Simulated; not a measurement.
# The cost of calculations on CH2AlLiO

CH2AlLiO has 6 atoms, and is taken here as neutral and with spin multiplicity 1. A run at the CCSD(T)/def2-TZVPP level (151 basis functions) took 16 s, on 2 threads of an Arm Neoverse V1. Every run below took under a minute.

Neighbour distances include: Al–O 2.11 Å, Al–C 1.96 Å, Li–Al 2.43 Å, C–O 1.24 Å. Single points, computed with an electronic-structure code. Settings: def2-TZVPP (151 functions). Each run used 2 threads of an Arm Neoverse V1.

| Method | Energy (hartree) | Correlation energy (hartree) | HOMO–LUMO gap (eV) | Wall time | Notes |
| --- | --- | --- | --- | --- | --- |
| PBE-D4 | −364.19492 | – | – | 1.6 s |  |
| r²SCAN-D4 | −364.38371 | – | – | 3.4 s |  |
| B3LYP-D4 | −364.51588 | – | – | 2.1 s |  |
| PBE0-D4 | −364.21626 | – | 3.51 | 1.9 s |  |
| ωB97M-V | −364.41569 | – | – | 7.0 s |  |
| CCSD(T) | −363.80897 | −0.55507 | – | 16 s | 7 frozen orbitals |

On like hardware and at like settings, r²SCAN-D4 took about 2.1 times as long as PBE-D4, ωB97M-V about 4.4 times and CCSD(T) about 10 times.

The CCSD(T) run was launched with `dft run in.yaml --threads 2 --pin off --events-out ev --progress --plain --max-ram 4352MiB`.

Times are wall-clock times, each measured once on a host shared with other jobs, which makes it rough. The program was a development build of December 2026, and later builds may differ in speed. Unless noted, its times include a search for a lower state from other starts. Results belong to these settings; their convergence is not shown here.
